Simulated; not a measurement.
# How long does r²SCAN take for GaSiPHF?

GaSiPHF (SMILES [F][Ga][PH][Si]) has 5 atoms, and is taken here as neutral and with spin multiplicity 3, which need not be its ground state. A run at the r²SCAN-D4/def2-SVP level (87 basis functions) finished in 4.5 s, on 2 threads of an Intel Xeon Platinum 8259CL (Cascade Lake). Every run below took under a minute.

Neighbour distances: Ga–P 2.60 Å, Ga–F 1.83 Å, Si–P 2.27 Å, P–H 1.41 Å. Single points, run with an electronic-structure code. Settings: unrestricted. Each run used 2 threads of an Intel Xeon Platinum 8259CL (Cascade Lake).

| Method | Basis | Energy (hartree) | Wall time | Notes |
| --- | --- | --- | --- | --- |
| r²SCAN-D4 | def2-SVP (87 functions) | −2655.48002 | 4.5 s | no search from other starts |
| HF | STO-3G (42 functions) | −2622.03362 | 15 s |  |

No cost ratio is given, since the runs differ in settings. ⟨S²⟩ of the unrestricted determinant reaches 2.25, against 2.00 for a pure spin state.

The r²SCAN-D4/def2-SVP run was launched with `dft run input.yaml --threads 2 --pin off --max-ram 4350MiB --events-out events.jsonl --progress --plain --runs-dir runs`.

Times are wall-clock times, each measured once on a shared host, where other jobs can slow it. The program was a development build of December 2026, and later builds may differ in speed. Unless noted, its times include a search for a lower state from other starts. The results hold for the settings shown, and need not be converged.
